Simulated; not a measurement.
# SiH2S2BrCl at 11 levels of theory: results, times and hardware

SiH2S2BrCl (SMILES S[Si](S)(Cl)Br) has 7 atoms, and is taken here as neutral and with spin multiplicity 1. A run at the CCSD(T)/def2-TZVPP level (244 basis functions) took 5.5 min, on 4 threads of an Arm Neoverse N1. Every run below took under ten minutes.

Neighbour distances: Si–Br 2.21 Å, Si–Cl 2.05 Å, Si–S 2.11 Å, S–H 1.34 Å. Single points, computed with an electronic-structure code. Hardware for each run: 4 threads of an Arm Neoverse N1.

| Method | Basis | Energy (hartree) | Correlation energy (hartree) | HOMO–LUMO gap (eV) | Dipole (D) | Wall time | Notes |
| --- | --- | --- | --- | --- | --- | --- | --- |
| LDA | def2-TZVPP (244 functions) | −4112.71701 | – | 4.76 | – | 2.3 s |  |
| BLYP-D4 | def2-TZVPP (244 functions) | −4121.68690 | – | 4.79 | – | 3.7 s |  |
| B97M-V | def2-TZVPP (244 functions) | −4120.80123 | – | 5.54 | – | 20 s |  |
| r²SCAN-D4 | def2-TZVPP (244 functions) | −4121.53833 | – | 5.43 | 0.20 | 11 s | also forces |
| CAM-B3LYP-D4 | def2-TZVPP (244 functions) | −4121.82740 | – | 9.43 | – | 9.5 s |  |
| HSE06-D4 | def2-TZVPP (244 functions) | −4120.79715 | – | 6.25 | – | 9.5 s |  |
| PBE0-D4 | def2-TZVPP (244 functions) | −4120.82183 | – | 7.02 | – | 8.5 s |  |
| PBE-QIDH | def2-TZVPP (244 functions) | −4120.16599 | – | – | – | 13 s | 29 frozen orbitals |
| MP2 | def2-QZVPP (429 functions) | −4118.70216 | −1.31481 | – | – | 39 s | 29 frozen orbitals |
| RPA@PBE | def2-TZVPP (244 functions) | −4118.72945 | −1.50536 | – | – | 9.0 s | 29 frozen orbitals |
| CCSD(T) | def2-TZVPP (244 functions) | −4118.32533 | −1.03116 | – | – | 5.5 min | 29 frozen orbitals |

On like hardware and at like settings, PBE-QIDH/def2-TZVPP took about 5.5 times as long as LDA/def2-TZVPP, RPA@PBE/def2-TZVPP about 4.0 times and CCSD(T)/def2-TZVPP about 150 times. No ratio to LDA/def2-TZVPP is drawn for r²SCAN-D4/def2-TZVPP or MP2/def2-QZVPP, since the runs differ in settings.

The CCSD(T)/def2-TZVPP run was launched with `dft run in.yaml --threads 4 --pin off --events-out ev --progress --plain --max-ram 10444MiB`.

Times are wall-clock times, each measured once on a host shared with other jobs, which makes it rough. The times of the program are those of a development build of December 2026. Unless noted, its times include a search for a lower state from other starts. Results belong to these settings; their convergence is not shown here.
